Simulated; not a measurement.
# CH4SiSn at 3 levels of theory: results, times and hardware

CH4SiSn (SMILES [CH2]1[SiH2][Sn]1) has 7 atoms, and is taken here as neutral and with spin multiplicity 1. A run at the CCSD(T)/def2-TZVP level (142 basis functions) took 75 s, on 1 thread of an Intel Xeon at 2.5 GHz (Skylake/Cascade Lake). Every run below took under five minutes.

Neighbour distances include: Sn–Si 2.60 Å, Sn–C 2.28 Å, Si–C 1.86 Å, Si–H 1.49 Å. Single points, computed with an electronic-structure code. Settings: core potential. Each run used 1 thread of an Intel Xeon at 2.5 GHz (Skylake/Cascade Lake).
- PBE0 (def2-TZVPD, 172 functions; also forces): 19 s; energy −544.11947 hartree, HOMO–LUMO gap 2.67 eV, dipole 1.11 D
- CCSD(T) (def2-TZVP, 142 functions; 10 frozen orbitals): 75 s; energy −543.09063 hartree, correlation energy −0.63709 hartree

No ratio is drawn from the two times, since the runs differ in settings.

Another geometry was used too. Neighbour distances include: Sn–Si 2.55 Å, Sn–C 2.27 Å, Si–C 1.90 Å, Si–H 1.47 Å. Single point, computed with an electronic-structure code. Settings: def2-SVP (78 functions); no search from other starts; core potential. r²SCAN-D4 took 4.5 s on 1 thread of an Intel Xeon at 2.5 GHz (Skylake/Cascade Lake). Result: energy −544.15752 hartree.

The CCSD(T)/def2-TZVP run was launched with `dft run input.yaml --threads 1 --pin off --max-ram 2610MiB --events-out events.jsonl --progress --plain --runs-dir runs`.

Times are wall-clock times, each measured once on a shared host, where other jobs can slow it. The times of the program are those of a development build of December 2026. Unless noted, its times include a search for a lower state from other starts. Results belong to these settings; their convergence is not shown here.
